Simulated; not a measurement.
# Timings for BiH3: PBE, PBE0 and more

BiH3 has 4 atoms, and is taken here as neutral and with spin multiplicity 3, which need not be its ground state. A run at the PBE0-D4/def2-TZVP level (68 basis functions) finished in 0.85 s, on 4 threads of an Arm Neoverse V1.

Neighbour distances: Bi–H 1.81 Å. Single points, run with an electronic-structure code. Settings: def2-TZVP (68 functions); unrestricted; no search from other starts; core potential. Each one ran with 4 threads of an Arm Neoverse V1.

| Method | Energy (hartree) | Wall time | Notes |
| --- | --- | --- | --- |
| PBE-D4 | −216.23098 | 0.65 s | started from an earlier run |
| r²SCAN-D4 | −216.30721 | 1.5 s | started from an earlier run |
| PBE0-D4 | −216.20634 | 0.85 s |  |

No ratio to PBE-D4 is drawn for r²SCAN-D4 or PBE0-D4, because of different settings or a start from an earlier run.

The PBE0-D4 run was launched with `dft run in.yaml --threads 4 --pin off --events-out ev --progress --plain --max-ram 3916MiB`.

Times are wall-clock times, each measured once on a shared host, where other jobs can slow it. The program was a development build of December 2026, and later builds may differ in speed. Results belong to these settings; their convergence is not shown here.
